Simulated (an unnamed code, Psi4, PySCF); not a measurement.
# Timings for SiF3: PBE, CCSD(T) and more

SiF3 (SMILES F[Si](F)F) has 4 atoms, and is taken here as neutral and with spin multiplicity 2. A run at the CCSD(T)/def2-TZVPP level (135 basis functions) finished in 19 s in the unnamed code, on 8 threads of an Arm Neoverse V1.

Neighbour distances: Si–F 1.58 Å. The geometry need not be a minimum. Single points, run with the unnamed code. Settings: unrestricted.

| Method | Basis | Energy (hartree) | Correlation energy (hartree) | Wall time | Hardware | Notes |
| --- | --- | --- | --- | --- | --- | --- |
| PBE | aug-cc-pVDZ (96 functions) | −588.74546 | – | 11 s | 1 thread, Arm Neoverse V1 |  |
| revPBE | aug-cc-pVDZ (96 functions) | −589.00802 | – | 9.0 s | 1 thread, Arm Neoverse V1 |  |
| r²SCAN | aug-cc-pVDZ (96 functions) | −589.03352 | – | 22 s | 1 thread, Arm Neoverse V1 |  |
| HF | aug-cc-pVDZ (96 functions) | −587.42917 | – | 3.9 s | 1 thread, Arm Neoverse V1 |  |
| B3LYP | aug-cc-pVDZ (96 functions) | −589.19247 | – | 12 s | 1 thread, Arm Neoverse V1 |  |
| HSE06 | aug-cc-pVDZ (96 functions) | −588.75463 | – | 13 s | 1 thread, Arm Neoverse V1 |  |
| PBE0 | aug-cc-pVDZ (96 functions) | −588.77236 | – | 13 s | 1 thread, Arm Neoverse V1 |  |
| PBE-QIDH | aug-cc-pVDZ (96 functions) | −588.60535 | – | 13 s | 1 thread, Arm Neoverse V1 | 8 frozen orbitals |
| MP2 | aug-cc-pVDZ (96 functions) | −588.11613 | −0.68696 | 4.5 s | 1 thread, Arm Neoverse V1 | 8 frozen orbitals |
| RPA@PBE | aug-cc-pVDZ (96 functions) | −588.39301 | −1.01247 | 14 s | 1 thread, Arm Neoverse V1 | 8 frozen orbitals |
| CCSD(T) | aug-cc-pVDZ (96 functions) | −588.13801 | −0.70884 | 1.7 min | 1 thread, Arm Neoverse V1 | 8 frozen orbitals |
| CCSD(T) | def2-TZVPP (135 functions) | −588.42726 | −0.86285 | 19 s | 8 threads, Arm Neoverse V1 | 8 frozen orbitals |
| CCSDT | STO-3G (24 functions) | −579.81791 | −0.09242 | 0.87 s | 1 thread, Arm Neoverse V1 | 8 frozen orbitals |
| CCSDT(Q) | STO-3G (24 functions) | −579.81828 | −0.09279 | 1.8 s | 1 thread, Arm Neoverse V1 | 8 frozen orbitals |
| full CI | STO-3G (24 functions) | −579.81814 | – | 5.4 s | 1 thread, Arm Neoverse V1 | 8 frozen orbitals |

No ratio to PBE/aug-cc-pVDZ is drawn for the higher levels, because of different hardware or settings or searches for a lower state. MP2/aug-cc-pVDZ gives 97 % of the correlation energy of CCSD(T)/aug-cc-pVDZ.

Neighbour distances at the start: Si–F 1.55 to 1.60 Å. Geometry optimisations, run with the unnamed code. Settings: aug-cc-pV(T+d)Z (193 functions); unrestricted.

| Method | Energy (hartree) | Correlation energy (hartree) | Dipole (D) | Wall time | Hardware | Notes |
| --- | --- | --- | --- | --- | --- | --- |
| r²SCAN | −589.16689 | – | 1.07 | 25 s | 4 threads, Intel Xeon Platinum 8259CL (Cascade Lake) |  |
| B3LYP | −589.32612 | – | 1.19 | 25 s | 4 threads, Intel Xeon Platinum 8259CL (Cascade Lake) |  |
| B2PLYP | −589.04795 | – | – | 58 s | 4 threads, Intel Xeon Platinum 8488C (Sapphire Rapids) | 8 frozen orbitals |
| MP2 | −588.42217 | −0.86610 | – | 47 s | 4 threads, Intel Xeon Platinum 8488C (Sapphire Rapids) | 8 frozen orbitals |

No ratio to r²SCAN is drawn for B3LYP, B2PLYP or MP2, because of different hardware or possibly different numbers of steps.

Neighbour distances: Si–F 1.58 Å. Single points, computed with Psi4 1.11. Settings: aug-cc-pVDZ (96 functions); unrestricted. Hardware for each run: 1 thread of an Intel Xeon at 2.5 GHz (Skylake/Cascade Lake).

| Method | Energy (hartree) | Correlation energy (hartree) | Dipole (D) | Notes |
| --- | --- | --- | --- | --- |
| PBE | −588.74546 | – | 1.05 | also forces |
| r²SCAN | −589.03351 | – | 1.12 | also forces |
| HF | −587.42917 | – | 1.50 | also forces |
| PBE0 | −588.77236 | – | 1.20 | also forces |
| B2PLYP | −588.86504 | – | – | 8 frozen orbitals; density fitting for correlation |
| MP2 | −588.11613 | −0.68696 | – | 8 frozen orbitals |
| MP3 | −588.11098 | −0.68181 | – | 8 frozen orbitals |
| CCSD | −588.12184 | −0.69267 | – | 8 frozen orbitals |

MP2 gives 99 % of the correlation energy of CCSD.

The geometry is the same as just above. Single points, computed with PySCF 2.14.0. Settings: STO-3G (24 functions); unrestricted.

| Method | Energy (hartree) | Correlation energy (hartree) | Dipole (D) | Hardware | Notes |
| --- | --- | --- | --- | --- | --- |
| PBE | −580.85836 | – | 0.36 | 1 thread, Intel Xeon 6975P-C (Granite Rapids) |  |
| r²SCAN | −581.21797 | – | 0.56 | 1 thread, Intel Xeon 6975P-C (Granite Rapids) |  |
| HF | −579.72549 | – | 1.60 | 1 thread, Arm Neoverse V1 |  |
| PBE0 | −580.95168 | – | 0.69 | 1 thread, Intel Xeon 6975P-C (Granite Rapids) |  |
| B2PLYP | −580.84356 | – | – | 1 thread, Intel Xeon 6975P-C (Granite Rapids) | 8 frozen orbitals |
| MP2 | −579.79607 | −0.07057 | – | 1 thread, Intel Xeon 6975P-C (Granite Rapids) | 8 frozen orbitals |
| CISD | −579.80915 | −0.08366 | – | 1 thread, Intel Xeon 6975P-C (Granite Rapids) | 8 frozen orbitals |
| CCSD(T) | −579.81695 | −0.09146 | – | 1 thread, Intel Xeon 6975P-C (Granite Rapids) | 8 frozen orbitals |
| CCSDT | −579.81791 | −0.09242 | – | 1 thread, Intel Xeon 6975P-C (Granite Rapids) | 8 frozen orbitals |

CCSDT lies 0.96 millihartree below CCSD(T).

The CCSD(T)/def2-TZVPP run was launched with `dft run in.yaml --threads 8 --pin off --events-out ev --progress --plain --max-ram 19148MiB`.

Each time is the wall time of a single run on a shared host, where other jobs can slow it. The times of the unnamed code are those of a development build of December 2026. Unless noted, its times include a search for a lower state from other starts. Results belong to these settings; their convergence is not shown here.
